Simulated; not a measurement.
# BNH4Te: results and run times by method

BNH4Te has 7 atoms, and is taken here as neutral and with spin multiplicity 1. A run at the CCSD(T)/def2-TZVPP level (168 basis functions) finished in 46 s, on 2 threads of an Arm Neoverse V2.

Neighbour distances: B–Te 1.93 Å, N–H 1.01 Å, B–H 1.18 Å. No bond of normal length joins BHTe and NH3, which come within 3.51 Å. Single points, run with an electronic-structure code. Settings: def2-TZVPP (168 functions); core potential. Hardware for each run: 2 threads of an Arm Neoverse V2.
- PBE-D4: 1.2 s; energy −349.93104 hartree
- r²SCAN-D4: 2.6 s; energy −350.10170 hartree
- B3LYP-D4: 1.8 s; energy −350.15473 hartree
- PBE0-D4: 1.8 s; energy −349.95607 hartree, HOMO–LUMO gap 5.50 eV
- ωB97M-V: 6.0 s; energy −349.97333 hartree
- CCSD(T) (6 frozen orbitals): 46 s; energy −349.29718 hartree, correlation energy −0.81696 hartree

At the same numerical settings on the same kind of machine, r²SCAN-D4 took about 2.1 times as long as PBE-D4, ωB97M-V about 4.8 times and CCSD(T) about 37 times.

The CCSD(T) run was launched with `dft run in.yaml --threads 2 --pin off --events-out ev --progress --plain --max-ram 4352MiB`.

Times are wall-clock times, each measured once on a shared host, where other jobs can slow it. The times of the program are those of a development build of December 2026. Unless noted, its times include a search for a lower state from other starts. The results hold for the settings shown, and need not be converged.
